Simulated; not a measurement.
# La2TeI2: results and run times by method

The system is a crystal of composition La2TeI2. A relaxation of cell and atoms at the r²SCAN level (5 atoms, 8×8×8 k mesh) finished in 3.4 min, on 2 threads of an Arm Neoverse V2.

Starting cell: 5 atoms, space group R-3m, edges of 11.412 Å, angles of 23.1°, 40.11 Å³ per atom. Relaxations of cell and atoms, run with an electronic-structure code. Settings: no spin polarisation.

| Method | Basis | k mesh | Relaxed volume (Å³/atom) | Gap (eV) | Wall time | Hardware |
| --- | --- | --- | --- | --- | --- | --- |
| PBE | PAW, 420 eV | 9×9×9 | 42.32 | none | 7.3 min | 1 thread, Arm Neoverse V1 |
| r²SCAN | PAW, 500 eV | 8×8×8 | 40.42 | none | 3.4 min | 2 threads, Arm Neoverse V2 |

No cost ratio is given, since the runs differ in hardware and settings.

The r²SCAN run was launched with `dft run input.yaml --threads 2 --pin off --max-ram 5120MiB --backend cpu --events-out ev --progress --plain --runs-dir out`.

Each time is the wall time of a single run on a host shared with other jobs, which makes it rough. The times of the program are those of a development build of December 2026. The results hold for the settings shown, and need not be converged.
